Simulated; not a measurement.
# The cost of calculations on Pb4SeS3

The system is a crystal of composition Pb4SeS3. A run at the HSE06 level (8 atoms, 4×4×4 k mesh) took 5.0 min, on 4 threads of an Intel Xeon Platinum 8259CL (Cascade Lake).

Cell: 8 atoms, space group R-3m, edges of 14.045 Å, angles of 17.3°, 26.87 Å³ per atom. Single points with forces, stress and bands on a path, run with an electronic-structure code. Settings: no spin polarisation. Hardware for each run: 4 threads of an Intel Xeon Platinum 8259CL (Cascade Lake).
- PBE (plane waves to 420 eV with PAW; 8×8×8 mesh): 15 s; gap 0.35 eV, pressure 1.9 GPa, largest force 0.019 eV/Å
- r²SCAN (plane waves to 500 eV with PAW; 8×8×8 mesh): 24 s; gap 0.62 eV, pressure 1.0 GPa, largest force 0.002 eV/Å
- HSE06 (plane waves to 420 eV with PAW; 4×4×4 mesh): 5.0 min; gap 0.77 eV, pressure 0.8 GPa, largest force 0.012 eV/Å
- PBE0 (plane waves to 420 eV with PAW; 4×4×4 mesh): 5.2 min; gap 1.32 eV, pressure 0.8 GPa, largest force 0.012 eV/Å

No ratio to PBE is drawn for r²SCAN, HSE06 or PBE0, since the runs differ in settings.

Starting cell: 8 atoms, space group R-3m, edges of 14.029 Å, angles of 17.3°, 26.77 Å³ per atom. Relaxation of cell and atoms, computed with an electronic-structure code. Settings: plane waves to 500 eV with PAW; a 6×6×6 k mesh; no spin polarisation. r²SCAN+rVV10 took 92 s on 4 threads of an Intel Xeon Platinum 8259CL (Cascade Lake). Result: relaxed volume 26.87 Å³/atom, gap 0.57 eV.

The HSE06 run was launched with `dft run input.yaml --threads 4 --pin off --max-ram 5529MiB --backend cpu --events-out ev --progress --plain --runs-dir out`.

Each time is the wall time of a single run on a host shared with other jobs, which makes it rough. The program was a development build of December 2026, and later builds may differ in speed. Gaps are read on the k mesh, which can miss the band edges. The results hold for the settings shown, and need not be converged.
